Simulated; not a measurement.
# What PBE and r²SCAN cost for Li2IrH5

The system is a crystal of composition Li2IrH5. A run at the r²SCAN level (8 atoms, 6×10×10 k mesh) took 17 s, on 4 threads of an AMD EPYC 7R43 (Zen 3), building on an earlier run. Every run below took under a minute.

Cell: 8 atoms, space group Amm2, edges of 4.810, 5.136 and 5.136 Å, angles of 34.9°, 90° and 90°, 9.08 Å³ per atom. Single points, computed with an electronic-structure code. Settings: no spin polarisation. Hardware for each run: 4 threads of an AMD EPYC 7R43 (Zen 3).
- PBE (plane waves to 420 eV with PAW; 4×6×6 mesh; also forces and stress): 1.1 s; gap 1.77 eV, pressure 0.0 GPa, largest force 0.028 eV/Å
- r²SCAN (plane waves to 500 eV with PAW; 6×10×10 mesh; started from an earlier run; also bands on a path): 17 s; gap 2.13 eV

No ratio is drawn from the two times, since the runs differ in settings.

The r²SCAN run was launched with `dft run input.yaml --threads 4 --pin off --max-ram 8192MiB --backend cpu --events-out ev --progress --plain --runs-dir out`.

Times are wall-clock times, each measured once on a host shared with other jobs, which makes it rough. The times of the program are those of a development build of December 2026. Gaps are read on the k mesh, which can miss the band edges. The results hold for the settings shown, and need not be converged.
